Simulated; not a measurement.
# The cost of calculations on C3HFNa

C3HFNa (SMILES FC=C=[C][Na]) has 6 atoms, and is taken here as neutral and with spin multiplicity 2. A run at the MP2/def2-TZVPP level (170 basis functions) finished in 3.9 s, on 2 threads of an Arm Neoverse V2. Every run below took under a minute.

Neighbour distances: Na–C 2.22 Å, C–F 1.37 Å, C–C 1.25 to 1.36 Å, C–H 1.08 Å. Single points, run with an electronic-structure code. Settings: unrestricted. Each run used 2 threads of an Arm Neoverse V2.
- PBE0 (def2-TZVPD, 195 functions; also forces): 8.4 s; energy −376.68462 hartree, dipole 9.47 D
- MP2 (def2-TZVPP, 170 functions; 5 frozen orbitals): 3.9 s; energy −376.29676 hartree, correlation energy −0.83433 hartree
- CCSD(T) (def2-SVP, 76 functions; 5 frozen orbitals): 13 s; energy −375.72844 hartree, correlation energy −0.58119 hartree

No ratio to PBE0/def2-TZVPD is drawn for MP2/def2-TZVPP or CCSD(T)/def2-SVP, since the runs differ in settings. ⟨S²⟩ of the unrestricted determinant reaches 0.98, against 0.75 for a pure spin state.

Another geometry was used too. Neighbour distances: Na–C 2.17 Å, C–F 1.37 Å, C–C 1.24 to 1.36 Å, C–H 1.08 Å. Single point, run with an electronic-structure code. Settings: def2-SVP (76 functions); unrestricted; no search from other starts. r²SCAN-D4 took 2.3 s on 2 threads of an Arm Neoverse V2. Result: energy −376.57009 hartree.

The MP2/def2-TZVPP run was launched with `dft run input.yaml --threads 2 --pin off --max-ram 4350MiB --events-out events.jsonl --progress --plain --runs-dir runs`.

Each time is the wall time of a single run on a shared host, where other jobs can slow it. The program was a development build of December 2026, and later builds may differ in speed. Unless noted, its times include a search for a lower state from other starts. Results belong to these settings; their convergence is not shown here.
